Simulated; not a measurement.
# The cost of calculations on Be4H16O4

Be4H16O4 has 24 atoms, and is taken here as neutral and with spin multiplicity 1. A run at the CCSD(T)/def2-SVP level (172 basis functions) finished in 2.0 min, on 4 threads of an Arm Neoverse V2, building on an earlier run. Every run below took under five minutes.

Neighbour distances: Be–O 1.60 Å, O–H 1.02 Å, Be–H 1.39 Å. No bond of normal length joins BeH4O, BeH4O, BeH4O and BeH4O, which come within 1.40 Å. Single points, computed with an electronic-structure code. Each one ran with 4 threads of an Arm Neoverse V2.

| Method | Basis | Energy (hartree) | Correlation energy (hartree) | HOMO–LUMO gap (eV) | Wall time | Notes |
| --- | --- | --- | --- | --- | --- | --- |
| PBE-D4 | def2-TZVP (296 functions) | −369.24840 | – | 4.90 | 4.5 s | no search from other starts; started from an earlier run; also forces |
| revPBE-D4 | def2-TZVP (296 functions) | −369.64353 | – | 5.03 | 3.6 s | no search from other starts; started from an earlier run |
| B97M-V | def2-TZVP (296 functions) | −369.72895 | – | 5.39 | 18 s | no search from other starts; started from an earlier run |
| r²SCAN-D4 | def2-TZVP (296 functions) | −369.52261 | – | 5.54 | 6.5 s | no search from other starts; started from an earlier run |
| HF | 6-31G (104 functions) | −367.18220 | – | 13.32 | 0.55 s | no search from other starts |
| CAM-B3LYP-D4 | def2-TZVP (296 functions) | −369.58381 | – | 9.31 | 6.0 s | no search from other starts; started from an earlier run |
| PBE0-D4 | def2-TZVP (296 functions) | −369.27891 | – | 6.98 | 5.5 s | no search from other starts; started from an earlier run |
| ωB97M-V | 6-31G (104 functions) | −369.27136 | – | – | 76 s |  |
| MP2 | def2-TZVP (296 functions) | −368.89413 | −1.42981 | – | 6.0 s | 4 frozen orbitals; no search from other starts; started from an earlier run |
| RPA@PBE | def2-TZVP (296 functions) | −369.78356 | −2.40652 | – | 12 s | 4 frozen orbitals; no search from other starts; started from an earlier run |
| CCSD(T) | def2-SVP (172 functions) | −368.19571 | −1.17693 | – | 2.0 min | 4 frozen orbitals; no search from other starts; started from an earlier run |

No ratio to PBE-D4/def2-TZVP is drawn for the higher levels, since the runs differ in settings.

The CCSD(T)/def2-SVP run was launched with `dft run in.yaml --threads 4 --pin off --events-out ev --progress --plain --max-ram 4787MiB`.

Each time is the wall time of a single run on a shared host, where other jobs can slow it. The program was a development build of December 2026, and later builds may differ in speed. Unless noted, its times include a search for a lower state from other starts. Results belong to these settings; their convergence is not shown here.
